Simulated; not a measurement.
# Timings for C2H2OTe: PBE, CCSD(T) and more

C2H2OTe has 6 atoms, and is taken here as neutral and with spin multiplicity 1. A run at the CCSD(T)/def2-TZVPP level (171 basis functions) took 4.5 min, on 2 threads of an Intel Xeon Platinum 8259CL (Cascade Lake). Every run below took under five minutes.

Neighbour distances: C–O 1.17 Å, C–C 1.34 Å, Te–H 1.65 to 1.66 Å. No bond of normal length joins C2O and H2Te, which come within 3.01 Å. Single points, run with an electronic-structure code. Settings: def2-TZVPP (171 functions); core potential. Each one ran with 2 threads of an Intel Xeon Platinum 8259CL (Cascade Lake).
- PBE-D4: 7.5 s; energy −420.32106 hartree
- r²SCAN-D4: 11 s; energy −420.51559 hartree
- B3LYP-D4: 9.0 s; energy −420.59764 hartree
- PBE0-D4: 10 s; energy −420.32557 hartree, HOMO–LUMO gap 1.64 eV
- ωB97M-V: 29 s; energy −420.41598 hartree
- CCSD(T) (7 frozen orbitals): 4.5 min; energy −419.62036 hartree, correlation energy −1.00730 hartree

On like hardware and at like settings, r²SCAN-D4 took about 1.4 times as long as PBE-D4, ωB97M-V about 3.8 times and CCSD(T) about 36 times.

The CCSD(T) run was launched with `dft run in.yaml --threads 2 --pin off --events-out ev --progress --plain --max-ram 4352MiB`.

Times are wall-clock times, each measured once on a host shared with other jobs, which makes it rough. The program was a development build of December 2026, and later builds may differ in speed. Unless noted, its times include a search for a lower state from other starts. Results belong to these settings; their convergence is not shown here.
